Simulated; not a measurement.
# Ti2IrNi at 2 levels of theory: results, times and hardware

The system is a crystal of composition Ti2IrNi. A relaxation of cell and atoms at the r²SCAN level (4 atoms, 14×14×14 k mesh) finished in 2.2 min, on 1 thread of an Arm Neoverse V1. Every run below took under five minutes.

Starting cell: 4 atoms, space group Fm-3m, edges of 4.340 Å, angles of 60°, 14.45 Å³ per atom. Relaxation of cell and atoms, run with an electronic-structure code. Settings: plane waves to 500 eV with PAW; a 14×14×14 k mesh; no spin polarisation. r²SCAN took 2.2 min on 1 thread of an Arm Neoverse V1. Result: relaxed volume 14.19 Å³/atom, no gap.

Starting cell: 4 atoms, space group Fm-3m, edges of 4.315 Å, angles of 60°, 14.20 Å³ per atom. Relaxation of cell and atoms, computed with an electronic-structure code. Settings: plane waves to 420 eV with PAW; a 6×6×6 k mesh; no spin polarisation. PBE took 9.3 s on 1 thread of an Arm Neoverse V1. Result: relaxed volume 14.45 Å³/atom, no gap.

The r²SCAN run was launched with `dft run input.yaml --threads 1 --pin off --max-ram 2560MiB --backend cpu --events-out ev --progress --plain --runs-dir out`.

Times are wall-clock times, each measured once on a shared host, where other jobs can slow it. The times of the program are those of a development build of December 2026. The results hold for the settings shown, and need not be converged.
